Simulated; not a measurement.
# The cost of calculations on B12N12H32

B12N12H32 has 56 atoms, and is taken here with a charge of −1 and with spin multiplicity 2. A run at the PBE0-D4/def2-TZVP level (936 basis functions) needed 21 s, on one NVIDIA H100 GPU and 2 threads of an AMD EPYC 7R13 (Zen 3).

Neighbour distances: B–N 1.55 to 1.61 Å, N–H 1.02 to 1.04 Å, B–H 1.23 to 1.25 Å. Single points, computed with an electronic-structure code. Settings: def2-TZVP (936 functions); unrestricted; no search from other starts; density fitting. Each run used one NVIDIA H100 GPU and 2 threads of an AMD EPYC 7R13 (Zen 3).
- PBE-D4 (started from an earlier run): 15 s; energy −974.42867 hartree
- PBE0-D4: 21 s; energy −974.56613 hartree

No ratio is drawn from the two times, since the runs differ in settings. The highest filled level lies above zero in at least one run, where the extra charge is then held only by the finite basis.

The PBE0-D4 run was launched with `dft run in.yaml --threads 2 --pin off --events-out ev --progress --plain --max-ram 22528MiB --backend cuda --devices 0, --max-vram 18GiB`.

Times are wall-clock times, each measured once on a shared host, where other jobs can slow it. Other jobs may have used the GPU too. The times of the program are those of a development build of December 2026. Results belong to these settings; their convergence is not shown here.
